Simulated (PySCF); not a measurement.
# What BP86 and PBE0 cost for C5H8F2O2

C5H8F2O2 (SMILES CCOCOC(F)=CF) has 17 atoms, and is taken here as neutral and with spin multiplicity 1. An NMR calculation at the PBE0/pcSseg-1 level (193 basis functions) needed 25 s in PySCF, on 1 thread of an Arm Neoverse V2.

Neighbour distances: C–F 1.34 Å, C–O 1.34 to 1.44 Å, C–C 1.33 to 1.52 Å, C–H 1.08 to 1.11 Å. NMR calculations, computed with PySCF 2.14.0 (with in-house routines). Settings: density fitting. Hardware for each run: 1 thread of an Arm Neoverse V2.

| Method | Basis | Mean C shielding (ppm) | Mean H shielding (ppm) | HOMO–LUMO gap (eV) | Wall time | Notes |
| --- | --- | --- | --- | --- | --- | --- |
| BP86 | pcSseg-1 (193 functions) | 85.4 | 27.93 | 5.25 | 30 s |  |
| OPBE | STO-3G (53 functions) | 160.1 | 30.45 | 5.20 | 5.7 s |  |
| PBE0 | pcSseg-1 (193 functions) | 91.4 | 28.03 | 7.59 | 25 s | also field gradients |

No ratio to BP86/pcSseg-1 is drawn for PBE0/pcSseg-1, since the runs differ in settings.

Each time is the wall time of a single run on a shared host, where other jobs can slow it. The results hold for the settings shown, and need not be converged.
